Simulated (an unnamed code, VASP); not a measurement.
What PBE and r²SCAN cost for CsTiO

The system is a periodic cell of composition CsTiO. A run at the r²SCAN level (6 atoms, 7×7×7 k mesh) finished in 19 min in VASP, with 1 MPI rank on an Intel Xeon (Emerald Rapids).

Starting cell: 6 atoms, edges of 5.091, 5.905 and 5.914 Å, angles of 60.1°, 90° and 90°, 25.67 Å³ per atom. Relaxation of cell and atoms, run with the unnamed code. Further output: DOS, Bader charges, populations and fields on a grid. Settings: plane waves to 420 eV with PAW; a 4×4×4 k mesh; noncollinear spin; started from an earlier run; PBE. Result: relaxed volume 33.37 Å³/atom, gap 0.20 eV.

The cell is the same as at the start above. Single point with forces, stress and fields on a grid, computed with VASP 6.6.1. Settings: plane waves to 660 eV with PAW (Cs_sv, O, Ti_sv); a 7×7×7 k mesh; no spin polarisation. r²SCAN took 19 min with 1 MPI rank on an Intel Xeon (Emerald Rapids). Result: no gap, pressure 6.7 GPa, largest force 1.007 eV/Å.

The forces show that the atoms are well away from equilibrium. The time of r²SCAN includes a first step with PBE, which took 5.4 min.

Each step of the r²SCAN run was launched with:
    mpirun -np 1 vasp_std > vasp.out

Each time is the wall time of a single run on a host shared with other jobs, which makes it rough. The unnamed code was a development build of December 2026. Gaps are read on the k mesh, which can miss the band edges. Some runs may not have reached the lowest state. Results belong to these settings; their convergence is not shown here.
